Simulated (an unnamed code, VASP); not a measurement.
# How long does HSE06 take for Al4Sb3P?

The system is a crystal of composition Al4Sb3P. A run at the HSE06 level (8 atoms, 4×4×2 k mesh) finished in 45 s in the unnamed code, on one NVIDIA H100 GPU and 2 threads of an AMD EPYC 7R13 (Zen 3).

Cell: 8 atoms, space group Cm, edges of 7.342, 7.342 and 7.348 Å, angles of 99.6°, 99.6° and 33.6°, 26.97 Å³ per atom. Single points with forces, stress and bands on a path, run with the unnamed code. Settings: no spin polarisation.

| Method | Basis | k mesh | Gap (eV) | Pressure (GPa) | Largest force (eV/Å) | Wall time | Hardware | Notes |
| --- | --- | --- | --- | --- | --- | --- | --- | --- |
| PBE | PAW, 420 eV | 6×6×4 | 0.74 | 1.2 | 0.060 | 27 s | 2 threads, AMD EPYC 7R13 (Zen 3) | also fields on a grid |
| r²SCAN | PAW, 500 eV | 6×6×4 | 1.05 | 0.0 | 0.002 | 32 s | 2 threads, AMD EPYC 7R13 (Zen 3) |  |
| HSE06 | PAW, 420 eV | 4×4×2 | 1.35 | −0.2 | 0.023 | 45 s | 1 × NVIDIA H100 + 2 threads, AMD EPYC 7R13 (Zen 3) | also fields on a grid |
| PBE0 | PAW, 420 eV | 4×4×2 | 2.00 | −0.3 | 0.025 | 42 s | 1 × NVIDIA H100 + 2 threads, AMD EPYC 7R13 (Zen 3) | also fields on a grid |

No ratio to PBE is drawn for r²SCAN, HSE06 or PBE0, since the runs differ in hardware or settings.

The cell is the same as above. Single points with forces and stress, computed with VASP 6.6.1. Settings: no spin polarisation.

| Method | Basis | k mesh | Gap (eV) | Pressure (GPa) | Largest force (eV/Å) | Hardware | Notes |
| --- | --- | --- | --- | --- | --- | --- | --- |
| PBE | PAW (Al, P, Sb), 500 eV | 6×6×4 | 0.73 | 1.4 | 0.091 | 1 MPI rank, AMD EPYC (Zen 5) | also fields on a grid |
| r²SCAN | PAW (Al, P, Sb), 550 eV | 6×6×4 | 1.03 | 0.1 | 0.049 | 1 MPI rank, AMD EPYC (Zen 5) |  |
| HSE06 | PAW (Al, P, Sb), 400 eV | 4×4×2 | 1.37 | −0.7 | 0.061 | 1 MPI rank, Intel Xeon |  |

Starting cell: 8 atoms, space group Cm, edges of 8.208, 8.208 and 7.376 Å, angles of 116.7°, 116.7° and 30.1°, 27.57 Å³ per atom. Relaxation of cell and atoms, run with the unnamed code. Further output: fields on a grid. Settings: plane waves to 500 eV with PAW; a 6×6×4 k mesh; no spin polarisation. r²SCAN took 82 s on 4 threads of an Intel Xeon Platinum 8375C (Ice Lake). Result: relaxed volume 27.00 Å³/atom, gap 0.84 eV.

The r²SCAN (unnamed code, relaxation) run was launched with `dft run input.yaml --threads 4 --pin off --max-ram 6451MiB --backend cpu --events-out ev --progress --plain --runs-dir out`.

Times are wall-clock times, each measured once on a host shared with other jobs, which makes it rough. Other jobs may have used the GPU too. The times of the unnamed code are those of a development build of December 2026. Gaps are read on the k mesh, which can miss the band edges. Results belong to these settings; their convergence is not shown here.
